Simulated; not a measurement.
# GdAl3C3: results and run times by method

The system is a crystal of composition GdAl3C3. A relaxation of cell and atoms at the r²SCAN level (14 atoms, 12×12×2 k mesh) needed 7.6 min, on 1 thread of an Arm Neoverse V1. Every run below took under ten minutes.

Starting cell: 14 atoms, space group P6_3/mmc, edges of 3.430, 3.430 and 17.380 Å, angles of 90°, 90° and 120°, 12.65 Å³ per atom. Relaxations of cell and atoms, computed with an electronic-structure code. Further output: populations. Settings: a 12×12×2 k mesh; spin-polarised.

| Method | Basis | Relaxed volume (Å³/atom) | Gap (eV) | Net moment (μB) | Wall time | Hardware |
| --- | --- | --- | --- | --- | --- | --- |
| PBE | PAW, 420 eV | 12.81 | none | 14.00 | 5.5 min | 1 thread, Intel Xeon Platinum 8488C (Sapphire Rapids) |
| r²SCAN | PAW, 500 eV | 12.67 | none | 14.00 | 7.6 min | 1 thread, Arm Neoverse V1 |

No ratio is drawn from the two times, since the runs differ in hardware and settings.

The r²SCAN run was launched with `dft run input.yaml --threads 1 --pin off --max-ram 2560MiB --backend cpu --events-out ev --progress --plain --runs-dir out`.

Times are wall-clock times, each measured once on a host shared with other jobs, which makes it rough. The program was a development build of December 2026, and later builds may differ in speed. With spin, its times can include a search for a lower state. Some runs may not have reached the lowest state. The results hold for the settings shown, and need not be converged.
